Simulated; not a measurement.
# The cost of calculations on GeSi3H10

GeSi3H10 (SMILES [SiH3][SiH2][SiH2][GeH3]) has 14 atoms, and is taken here as neutral and with spin multiplicity 1. A run at the CCSD(T)/def2-TZVPP level (314 basis functions) needed 4.2 min, on 8 threads of an Arm Neoverse V1.

Neighbour distances: Ge–Si 2.38 Å, Si–Si 2.34 Å, Ge–H 1.54 Å, Si–H 1.49 Å. Single points, run with an electronic-structure code. Each run used 8 threads of an Arm Neoverse V1.

| Method | Basis | Energy (hartree) | Correlation energy (hartree) | HOMO–LUMO gap (eV) | Dipole (D) | Wall time | Notes |
| --- | --- | --- | --- | --- | --- | --- | --- |
| LDA | def2-TZVPP (314 functions) | −2944.77399 | – | 5.64 | – | 1.8 s |  |
| BLYP-D4 | def2-TZVPP (314 functions) | −2951.55543 | – | 5.73 | – | 2.0 s |  |
| B97M-V | def2-TZVPP (314 functions) | −2950.90756 | – | 6.07 | – | 9.5 s |  |
| r²SCAN-D4 | def2-TZVPP (314 functions) | −2951.42058 | – | 6.18 | 0.18 | 4.6 s | also forces |
| CAM-B3LYP-D4 | def2-TZVPP (314 functions) | −2951.65051 | – | 9.82 | – | 4.1 s |  |
| HSE06-D4 | def2-TZVPP (314 functions) | −2950.86518 | – | 6.80 | – | 3.9 s |  |
| PBE0-D4 | def2-TZVPP (314 functions) | −2950.88662 | – | 7.55 | – | 3.5 s |  |
| B2PLYP | def2-TZVPP (314 functions) | −2950.76146 | – | – | – | 6.0 s | 24 frozen orbitals |
| MP2 | def2-QZVPP (599 functions) | −2949.01878 | −0.94217 | – | – | 26 s | 24 frozen orbitals |
| RPA@PBE | def2-TZVPP (314 functions) | −2949.15264 | −1.22516 | – | – | 4.9 s | 24 frozen orbitals |
| CCSD(T) | def2-TZVPP (314 functions) | −2948.76235 | −0.75452 | – | – | 4.2 min | 24 frozen orbitals |

With matching settings and hardware, B2PLYP/def2-TZVPP took about 3.3 times as long as LDA/def2-TZVPP, RPA@PBE/def2-TZVPP about 2.7 times and CCSD(T)/def2-TZVPP about 140 times. No ratio to LDA/def2-TZVPP is drawn for r²SCAN-D4/def2-TZVPP or MP2/def2-QZVPP, since the runs differ in settings.

The CCSD(T)/def2-TZVPP run was launched with `dft run in.yaml --threads 8 --pin off --events-out ev --progress --plain --max-ram 18278MiB`.

Times are wall-clock times, each measured once on a shared host, where other jobs can slow it. The program was a development build of December 2026, and later builds may differ in speed. Unless noted, its times include a search for a lower state from other starts. Results belong to these settings; their convergence is not shown here.
